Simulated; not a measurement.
# CH3AlSi2: results and run times by method

CH3AlSi2 has 7 atoms, and is taken here as neutral and with spin multiplicity 1. A run at the CCSD(T)/def2-TZVPP level (199 basis functions) finished in 43 s, on 2 threads of an Arm Neoverse V1.

Neighbour distances: Al–Si 2.27 Å, Si–C 1.64 Å, Al–C 1.90 Å, Si–H 1.48 to 1.61 Å. Single points, computed with an electronic-structure code. Settings: def2-TZVPP (199 functions). Hardware for each run: 2 threads of an Arm Neoverse V1.
- PBE-D4: 2.9 s; energy −860.71511 hartree
- r²SCAN-D4: 6.5 s; energy −861.08193 hartree
- B3LYP-D4: 3.1 s; energy −861.25733 hartree
- PBE0-D4: 3.5 s; energy −860.77830 hartree, HOMO–LUMO gap 2.77 eV
- ωB97M-V: 11 s; energy −861.10306 hartree
- CCSD(T) (16 frozen orbitals): 43 s; energy −859.76757 hartree, correlation energy −0.54302 hartree

At the same numerical settings on the same kind of machine, r²SCAN-D4 took about 2.3 times as long as PBE-D4, ωB97M-V about 3.8 times and CCSD(T) about 15 times.

The CCSD(T) run was launched with `dft run in.yaml --threads 2 --pin off --events-out ev --progress --plain --max-ram 4352MiB`.

Each time is the wall time of a single run on a host shared with other jobs, which makes it rough. The program was a development build of December 2026, and later builds may differ in speed. Unless noted, its times include a search for a lower state from other starts. Results belong to these settings; their convergence is not shown here.
